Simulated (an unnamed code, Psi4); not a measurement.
# MgH2S2 at 13 levels of theory: results, times and hardware

MgH2S2 (SMILES [SH][Mg][SH]) has 5 atoms, and is taken here as neutral and with spin multiplicity 1. A run at the CCSD(T)/def2-QZVPP level (263 basis functions) needed 2.1 min in the unnamed code, on 4 threads of an Arm Neoverse V1.

Neighbour distances: Mg–S 2.28 Å, S–H 1.35 Å. Single points, computed with the unnamed code. Each run used 4 threads of an Arm Neoverse V1.

| Method | Basis | Energy (hartree) | Correlation energy (hartree) | HOMO–LUMO gap (eV) | Dipole (D) | Wall time | Notes |
| --- | --- | --- | --- | --- | --- | --- | --- |
| LDA | def2-TZVPP (144 functions) | −994.07348 | – | 3.87 | – | 0.55 s |  |
| revPBE-D4 | def2-TZVPP (144 functions) | −997.59800 | – | 4.03 | – | 0.80 s |  |
| B97M-V | def2-TZVPP (144 functions) | −997.53399 | – | 4.33 | – | 4.1 s |  |
| r²SCAN-D4 | def2-TZVPP (144 functions) | −997.70061 | – | 4.64 | 0.88 | 2.2 s | also forces |
| CAM-B3LYP-D4 | def2-TZVPP (144 functions) | −997.80361 | – | 7.91 | – | 1.3 s |  |
| HSE06-D4 | def2-TZVPP (144 functions) | −997.37762 | – | 5.08 | – | 1.2 s |  |
| PBE0-D4 | def2-TZVPP (144 functions) | −997.39803 | – | 5.83 | – | 1.1 s |  |
| B2PLYP | def2-TZVPP (144 functions) | −997.46052 | – | – | – | 1.7 s | 11 frozen orbitals |
| MP2 | aug-cc-pVTZ (196 functions) | −996.40601 | −0.42712 | – | – | 2.9 s | 11 frozen orbitals; unrestricted; density fitting; also forces |
| RPA@PBE | def2-TZVPP (144 functions) | −996.83954 | −0.91356 | – | – | 1.6 s | 11 frozen orbitals |
| CCSD(T) | def2-TZVPP (144 functions) | −996.57390 | −0.61636 | – | – | 11 s | 11 frozen orbitals |
| CCSD(T) | def2-QZVPP (263 functions) | −996.68101 | −0.69181 | – | – | 2.1 min | 11 frozen orbitals |

At the same numerical settings on the same kind of machine, B2PLYP/def2-TZVPP took about 0.42 times as long as B97M-V/def2-TZVPP, RPA@PBE/def2-TZVPP about 0.38 times and CCSD(T)/def2-TZVPP about 2.6 times. A ratio under one can come from fewer iterations or a quieter host. No ratio to B97M-V/def2-TZVPP is drawn for MP2/aug-cc-pVTZ or CCSD(T)/def2-QZVPP, since the runs differ in settings.

Neighbour distances: Mg–S 2.28 Å, S–H 1.35 Å. Single points, run with Psi4 1.11. Settings: density fitting. Hardware for each run: 2 threads of an Intel Xeon at 2.5 GHz (Skylake/Cascade Lake).

| Method | Basis | Energy (hartree) | Correlation energy (hartree) | HOMO–LUMO gap (eV) | Dipole (D) | Notes |
| --- | --- | --- | --- | --- | --- | --- |
| PBE-D4 | def2-TZVPP (144 functions) | −997.31278 | – | 3.96 | 0.83 |  |
| r²SCAN-D4 | def2-TZVPP (144 functions) | −997.70071 | – | 4.64 | 0.89 |  |
| B3LYP-D4 | def2-TZVPP (144 functions) | −997.84433 | – | 5.32 | 0.84 |  |
| MP2 | def2-QZVPP (263 functions) | −996.61450 | −0.62539 | – | – | 11 frozen orbitals; density fitting for correlation |
| CCSD(T) | def2-TZVPP (144 functions) | −996.57464 | −0.61717 | – | – | 11 frozen orbitals; density fitting for correlation |

No ratio to PBE-D4/def2-TZVPP is drawn for the higher levels, since the runs differ in settings.

The CCSD(T)/def2-QZVPP run was launched with `dft run in.yaml --threads 4 --pin off --events-out ev --progress --plain --max-ram 10444MiB`.

Times are wall-clock times, each measured once on a host shared with other jobs, which makes it rough. The times of the unnamed code are those of a development build of December 2026. Unless noted, its times include a search for a lower state from other starts. The results hold for the settings shown, and need not be converged.
